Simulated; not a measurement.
# C4H12N2O2W at 3 levels of theory: results, times and hardware

C4H12N2O2W has 21 atoms, and is taken here with a charge of −1 and with spin multiplicity 2. A run at the B3LYP-D4/def2-SVP level (204 basis functions) took 42 s, on 4 threads of an Arm Neoverse V2, building on an earlier run.

Neighbour distances: W–O 1.73 Å, W–N 1.96 Å, C–N 1.45 Å, C–H 1.10 to 1.11 Å. Single points, run with an electronic-structure code. Settings: def2-SVP (204 functions); unrestricted; no search from other starts; core potential. Each run used 4 threads of an Arm Neoverse V2.
- PBE-D4 (started from an earlier run): 12 s; energy −486.06573 hartree
- B3LYP-D4 (started from an earlier run): 42 s; energy −486.55511 hartree
- PBE0-D4: 32 s; energy −486.02140 hartree

No ratio to PBE-D4 is drawn for B3LYP-D4 or PBE0-D4, because of different settings or a start from an earlier run. The highest filled level lies above zero in at least one run, where the extra charge is then held only by the finite basis.

The B3LYP-D4 run was launched with `dft run in.yaml --threads 4 --pin off --events-out ev --progress --plain --max-ram 4787MiB`.

Each time is the wall time of a single run on a host shared with other jobs, which makes it rough. The program was a development build of December 2026, and later builds may differ in speed. Results belong to these settings; their convergence is not shown here.
